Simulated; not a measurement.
# What PBE and PBE0 cost for Ga2F6

Ga2F6 has 8 atoms, and is taken here with a charge of +1 and with spin multiplicity 2. A run at the PBE0-D4/def2-TZVP level (282 basis functions) took 1.8 min, on 4 threads of an Arm Neoverse V2. Every run below took under five minutes.

Neighbour distances: Ga–Ga 2.94 Å, Ga–F 1.73 to 1.91 Å. Single points, computed with an electronic-structure code. Settings: def2-TZVP (282 functions); unrestricted; no search from other starts. Each one ran with 4 threads of an Arm Neoverse V2.
- PBE-D4 (started from an earlier run): 20 s; energy −4447.73538 hartree
- r²SCAN-D4 (started from an earlier run): 47 s; energy −4448.61451 hartree
- PBE0-D4: 1.8 min; energy −4447.76429 hartree

No ratio to PBE-D4 is drawn for r²SCAN-D4 or PBE0-D4, because of different settings or a start from an earlier run.

The PBE0-D4 run was launched with `dft run in.yaml --threads 4 --pin off --events-out ev --progress --plain --max-ram 4787MiB`.

Each time is the wall time of a single run on a shared host, where other jobs can slow it. The program was a development build of December 2026, and later builds may differ in speed. The results hold for the settings shown, and need not be converged.
